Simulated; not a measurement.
# CH3OTe at 4 levels of theory: results, times and hardware

CH3OTe (SMILES OC[Te-]) has 6 atoms, and is taken here with a charge of −1 and with spin multiplicity 1. A run at the CCSD(T)/def2-SVPD level (102 basis functions) took 29 s, on 1 thread of an Intel Xeon at 2.5 GHz (Skylake/Cascade Lake). Every run below took under a minute.

Neighbour distances: C–Te 2.19 Å, C–O 1.42 Å, O–H 0.96 Å, C–H 1.10 Å. Single points, computed with an electronic-structure code. Settings: core potential. Each run used 1 thread of an Intel Xeon at 2.5 GHz (Skylake/Cascade Lake).
- PBE0 (def2-TZVPD, 163 functions; also forces): 9.9 s; energy −383.13346 hartree, HOMO–LUMO gap 3.64 eV
- MP2 (def2-TZVPPD, 187 functions; 6 frozen orbitals): 14 s; energy −382.44600 hartree, correlation energy −0.89629 hartree
- CCSD(T) (def2-SVPD, 102 functions; 6 frozen orbitals): 29 s; energy −381.93839 hartree, correlation energy −0.52730 hartree

No ratio to PBE0/def2-TZVPD is drawn for MP2/def2-TZVPPD or CCSD(T)/def2-SVPD, since the runs differ in settings.

Another geometry was used too. Neighbour distances: C–Te 2.13 Å, C–O 1.45 Å, O–H 0.97 Å, C–H 1.10 Å. Single point, run with an electronic-structure code. Settings: def2-SVPD (102 functions); no search from other starts; core potential. r²SCAN-D4 took 4.8 s on 1 thread of an Intel Xeon at 2.5 GHz (Skylake/Cascade Lake). Result: energy −383.15588 hartree.

The CCSD(T)/def2-SVPD run was launched with `dft run input.yaml --threads 1 --pin off --max-ram 2610MiB --events-out events.jsonl --progress --plain --runs-dir runs`.

Times are wall-clock times, each measured once on a shared host, where other jobs can slow it. The times of the program are those of a development build of December 2026. Unless noted, its times include a search for a lower state from other starts. The results hold for the settings shown, and need not be converged.
